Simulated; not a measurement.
CaZn31S32 at 2 levels of theory: results, times and hardware

The system is a supercell of composition CaZn31S32 with a charge of −1 per cell. A run at the HSE06 level (64 atoms, 1×1×1 shifted k mesh) took 47 s, on one NVIDIA GB200 GPU and 8 threads of an Arm Neoverse V2.

Cell: 64 atoms, edges of 10.713 Å, angles of 90°, 19.21 Å³ per atom. Single point with forces, populations and analysis of states, run with an electronic-structure code. Settings: plane waves to 420 eV with PAW; a 1×1×1 shifted k mesh; spin-polarised; symmetry off. HSE06 took 47 s on one NVIDIA GB200 GPU and 8 threads of an Arm Neoverse V2. Result: largest force 0.085 eV/Å.

At one k point in this cell, the results of HSE06 may be off.

Starting cell: 64 atoms, edges of 10.713 Å, angles of 90°, 19.21 Å³ per atom. Its atoms' positions may differ from those above. Relaxation of the atoms, run with an electronic-structure code. Further output: populations. Settings: plane waves to 420 eV with PAW; a 1×1×1 shifted k mesh; spin-polarised; symmetry off. PBEsol took 4.9 s on one NVIDIA GB200 GPU and 8 threads of an Arm Neoverse V2. Result: gap 0.02 eV, net moment 0.51 μB.

The HSE06 run was launched with:
    dft run in.yaml --threads 8 --pin off --max-ram 118750MiB --runs-dir r --events-out ev --progress --plain --backend cuda --devices 0, --max-vram 170GiB

Times are wall-clock times, each measured once on a shared host, where other jobs can slow it. Other jobs may have used the GPU too. The program was a development build of December 2026, and later builds may differ in speed. With spin, its times can include a search for a lower state. Gaps lie between the cell's highest filled and lowest empty level on the k mesh. The results hold for the settings shown, and need not be converged.
